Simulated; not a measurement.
# CH6OSi2 at 2 levels of theory: results, times and hardware

CH6OSi2 (SMILES C[SiH2][SiH]=O) has 10 atoms, and is taken here as neutral and with spin multiplicity 1. A run at the r²SCAN-D4/def2-SVP level (94 basis functions) finished in 1.3 s, on 2 threads of an Intel Xeon Platinum 8259CL (Cascade Lake). Every run below took under ten seconds.

Neighbour distances include: Si–Si 2.30 Å, Si–O 1.51 Å, Si–C 1.90 Å, Si–H 1.47 to 1.48 Å. Single points, computed with an electronic-structure code. Each run used 2 threads of an Intel Xeon Platinum 8259CL (Cascade Lake).
- r²SCAN-D4 (def2-SVP, 94 functions; no search from other starts): 1.3 s; energy −695.52446 hartree
- HF (STO-3G, 34 functions): 0.18 s; energy −685.89487 hartree

No cost ratio is given, since the runs differ in settings.

The r²SCAN-D4/def2-SVP run was launched with `dft run input.yaml --threads 2 --pin off --max-ram 4350MiB --events-out events.jsonl --progress --plain --runs-dir runs`.

Times are wall-clock times, each measured once on a shared host, where other jobs can slow it. The times of the program are those of a development build of December 2026. Unless noted, its times include a search for a lower state from other starts. The results hold for the settings shown, and need not be converged.
